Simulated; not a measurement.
ZrSiNH4Cl3 at 4 levels of theory: results, times and hardware

ZrSiNH4Cl3 has 10 atoms, and is taken here with a charge of +1 and with spin multiplicity 2. A run at the CCSD(T)/def2-SVP level (137 basis functions) finished in 2.3 min, on 4 threads of an Arm Neoverse V1, building on an earlier run.

Neighbour distances include: Zr–Cl 2.34 to 2.35 Å, Zr–Si 3.33 Å, Zr–N 1.99 Å, Si–N 1.76 Å. Single points, computed with an electronic-structure code. Settings: unrestricted; no search from other starts; core potential. Each one ran with 4 threads of an Arm Neoverse V1.

Method     Basis                      Energy (hartree)  Correlation energy (hartree)  Wall time  Notes
PBE-D4     def2-TZVP (243 functions)  −1773.57597       –                             11 s       started from an earlier run
r²SCAN-D4  def2-TZVP (243 functions)  −1774.21524       –                             25 s       started from an earlier run
PBE0-D4    def2-TZVP (243 functions)  −1773.67690       –                             20 s
CCSD(T)    def2-SVP (137 functions)   −1771.11971       −0.97209                      2.3 min    21 frozen orbitals; started from an earlier run

No ratio to PBE-D4/def2-TZVP is drawn for r²SCAN-D4/def2-TZVP, PBE0-D4/def2-TZVP or CCSD(T)/def2-SVP, because of different settings or a start from an earlier run.

The CCSD(T)/def2-SVP run was launched with:
    dft run in.yaml --threads 4 --pin off --events-out ev --progress --plain --max-ram 4787MiB

Times are wall-clock times, each measured once on a host shared with other jobs, which makes it rough. The times of the program are those of a development build of December 2026. The results hold for the settings shown, and need not be converged.
